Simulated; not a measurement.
Timings for CHFGeN: PBE, CCSD(T) and more

CHFGeN (SMILES N#[C][GeH][F]) has 5 atoms, and is taken here as neutral and with spin multiplicity 4, which need not be its ground state. A run at the CCSD(T)/cc-pVDZ level (74 basis functions) finished in 1.7 min, on 1 thread of an Arm Neoverse V2. Every run below took under five minutes.

Neighbour distances: Ge–F 1.73 Å, Ge–C 1.92 Å, C–N 1.15 Å, Ge–H 1.54 Å. Single points, computed with an electronic-structure code. Settings: cc-pVDZ (74 functions); unrestricted. Each one ran with 1 thread of an Arm Neoverse V2.

Method   Energy (hartree)  Correlation energy (hartree)  Wall time  Notes
PBE      −2269.50838       –                             28 s
revPBE   −2269.81365       –                             22 s
r²SCAN   −2269.93317       –                             53 s
HF       −2267.49279       –                             13 s
B3LYP    −2270.07222       –                             31 s
PBE0     −2269.56566       –                             22 s
ωB97M-V  −2269.85774       –                             2.3 min
B2PLYP   −2269.45277       –                             31 s       12 frozen orbitals
MP2      −2267.97851       −0.48572                      29 s       12 frozen orbitals
RPA@PBE  −2268.24840       −0.84042                      41 s       12 frozen orbitals
CCSD(T)  −2268.03360       −0.54082                      1.7 min    12 frozen orbitals

No ratio to PBE is drawn for the higher levels, because of different settings or searches for a lower state. MP2 gives 90 % of the correlation energy of CCSD(T).

The CCSD(T) run was launched with:
    dft run run.yaml --threads 1 --pin off --max-ram 2610MiB --events-out events.jsonl --progress --plain --runs-dir runs

Each time is the wall time of a single run on a shared host, where other jobs can slow it. The times of the program are those of a development build of December 2026. Unless noted, its times include a search for a lower state from other starts. Results belong to these settings; their convergence is not shown here.
